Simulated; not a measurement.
# How long does CCSD(T) take for AlGeSiH7?

AlGeSiH7 (SMILES [AlH2][SiH2][GeH3]) has 10 atoms, and is taken here as neutral and with spin multiplicity 1. A run at the CCSD(T)/def2-TZVPP level (230 basis functions) needed 1.8 min, on 2 threads of an Arm Neoverse V2.

Neighbour distances include: Ge–Si 2.39 Å, Al–Si 2.45 Å, Ge–H 1.54 Å, Si–H 1.49 Å. Single points, run with an electronic-structure code. Hardware for each run: 2 threads of an Arm Neoverse V2.

| Method | Basis | Energy (hartree) | Correlation energy (hartree) | HOMO–LUMO gap (eV) | Dipole (D) | Wall time | Notes |
| --- | --- | --- | --- | --- | --- | --- | --- |
| BLYP-D4 | def2-TZVPP (230 functions) | −2613.17587 | – | 3.47 | – | 2.6 s |  |
| revPBE-D4 | def2-TZVPP (230 functions) | −2612.86801 | – | 3.56 | – | 2.7 s |  |
| B97M-V | def2-TZVPP (230 functions) | −2612.61251 | – | 3.84 | – | 13 s |  |
| r²SCAN-D4 | def2-TZVPP (230 functions) | −2613.05643 | – | 3.96 | 0.36 | 6.5 s | also forces |
| HSE06-D4 | def2-TZVPP (230 functions) | −2612.61017 | – | 4.49 | – | 4.8 s |  |
| PBE0-D4 | def2-TZVPP (230 functions) | −2612.62383 | – | 5.25 | – | 4.1 s |  |
| r²SCANh-D4 | def2-TZVPP (230 functions) | −2613.04576 | – | 4.59 | – | 7.0 s |  |
| B2PLYP | def2-TZVPP (230 functions) | −2612.50386 | – | – | – | 7.5 s | 19 frozen orbitals |
| MP2 | def2-QZVPP (439 functions) | −2611.09974 | −0.75422 | – | – | 26 s | 19 frozen orbitals |
| RPA@PBE | def2-TZVPP (230 functions) | −2611.11247 | −0.88556 | – | – | 6.0 s | 19 frozen orbitals |
| CCSD(T) | def2-TZVPP (230 functions) | −2610.83355 | −0.54616 | – | – | 1.8 min | 19 frozen orbitals |

With matching settings and hardware, B2PLYP/def2-TZVPP took about 2.9 times as long as BLYP-D4/def2-TZVPP, RPA@PBE/def2-TZVPP about 2.3 times and CCSD(T)/def2-TZVPP about 42 times. No ratio to BLYP-D4/def2-TZVPP is drawn for r²SCAN-D4/def2-TZVPP or MP2/def2-QZVPP, since the runs differ in settings.

The CCSD(T)/def2-TZVPP run was launched with `dft run in.yaml --threads 2 --pin off --events-out ev --progress --plain --max-ram 4352MiB`.

Each time is the wall time of a single run on a shared host, where other jobs can slow it. The program was a development build of December 2026, and later builds may differ in speed. Unless noted, its times include a search for a lower state from other starts. The results hold for the settings shown, and need not be converged.
